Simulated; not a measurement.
# What PBE and r²SCAN cost for GeSi2

The system is a crystal of composition GeSi2. A run at the r²SCAN level (6 atoms, 12×12×12 k mesh) needed 46 s, on 1 thread of an Intel Xeon 6975P-C (Granite Rapids). Every run below took under a minute.

Cell: 6 atoms, space group Imma, edges of 6.806 Å, angles of 146.5°, 60° and 131.8°, 21.44 Å³ per atom. Single points, run with an electronic-structure code. Settings: a 12×12×12 k mesh; no spin polarisation. Each run used 1 thread of an Intel Xeon 6975P-C (Granite Rapids).
- PBE (plane waves to 420 eV with PAW; started from an earlier run; also bands on a path): 35 s; gap 0.49 eV
- r²SCAN (plane waves to 500 eV with PAW; also forces and stress): 46 s; gap 0.69 eV, pressure −2.0 GPa, largest force 0.079 eV/Å

No ratio is drawn from the two times, since the runs differ in settings.

The r²SCAN run was launched with `dft run input.yaml --threads 1 --pin off --max-ram 2560MiB --backend cpu --events-out ev --progress --plain --runs-dir out`.

Times are wall-clock times, each measured once on a host shared with other jobs, which makes it rough. The times of the program are those of a development build of December 2026. Gaps are read on the k mesh, which can miss the band edges. Results belong to these settings; their convergence is not shown here.
